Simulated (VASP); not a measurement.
Timings for SbP: PBE, r²SCAN and more

The system is a crystal of composition SbP. A relaxation of cell and atoms at the r²SCAN level (2 atoms, 8×8×5 k mesh) needed 21 min in VASP, with 1 MPI rank on an Intel Xeon Platinum 8375C (Ice Lake).

Starting cell: 2 atoms, space group P-6m2, edges of 3.632, 3.632 and 5.659 Å, angles of 90°, 90° and 120°, 32.33 Å³ per atom. Relaxations of cell and atoms, run with VASP 6.6.1. Settings: plane waves to 600 eV with PAW (P, Sb); no spin polarisation.

Method  k mesh  Relaxed volume (Å³/atom)  Gap (eV)  Wall time  Hardware
PBE     6×6×4   21.56                     none      50 s       1 MPI rank, Intel Xeon
rSCAN   8×8×5   22.02                     none      24 min     1 MPI rank, Intel Xeon Platinum 8375C (Ice Lake)
r²SCAN  8×8×5   22.04                     none      21 min     1 MPI rank, Intel Xeon Platinum 8375C (Ice Lake)

No ratio to PBE is drawn for rSCAN or r²SCAN, since the runs differ in hardware and settings. A busy host probably lengthened the runs of rSCAN and r²SCAN.

The r²SCAN run was launched with:
    mpirun -np 1 vasp_std > vasp.out

Each time is the wall time of a single run on a host shared with other jobs, which makes it rough. Results belong to these settings; their convergence is not shown here.
